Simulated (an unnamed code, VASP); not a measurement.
# The cost of calculations on KZr5Cu

The system is a crystal of composition KZr5Cu. A run at the r²SCAN level (7 atoms, 8×8×6 k mesh) took 35 min in VASP, with 1 MPI rank on an AMD EPYC (Zen 5).

Starting cell: 7 atoms, space group P4/mmm, edges of 4.176, 4.176 and 7.335 Å, angles of 90°, 18.28 Å³ per atom. Relaxation of cell and atoms, computed with the unnamed code. Settings: plane waves to 420 eV with PAW; a 4×4×4 k mesh; no spin polarisation; PBE. Result: relaxed volume 23.83 Å³/atom, no gap.

Another cell: 7 atoms, space group P4/mmm, edges of 4.602, 4.602 and 7.915 Å, angles of 90°, 23.95 Å³ per atom. Single point with forces and stress, run with VASP 6.6.1. Settings: plane waves to 660 eV with PAW (Cu, K_sv, Zr_sv); an 8×8×6 k mesh; no spin polarisation. r²SCAN took 35 min with 1 MPI rank on an AMD EPYC (Zen 5). Result: no gap, pressure −0.2 GPa, largest force 0.091 eV/Å.

The time of r²SCAN includes a first step with PBE, which took 11 min.

Each step of the r²SCAN run was launched with `mpirun -np 1 vasp_std > vasp.out`.

Times are wall-clock times, each measured once on a host shared with other jobs, which makes it rough. The unnamed code was a development build of December 2026. The results hold for the settings shown, and need not be converged.
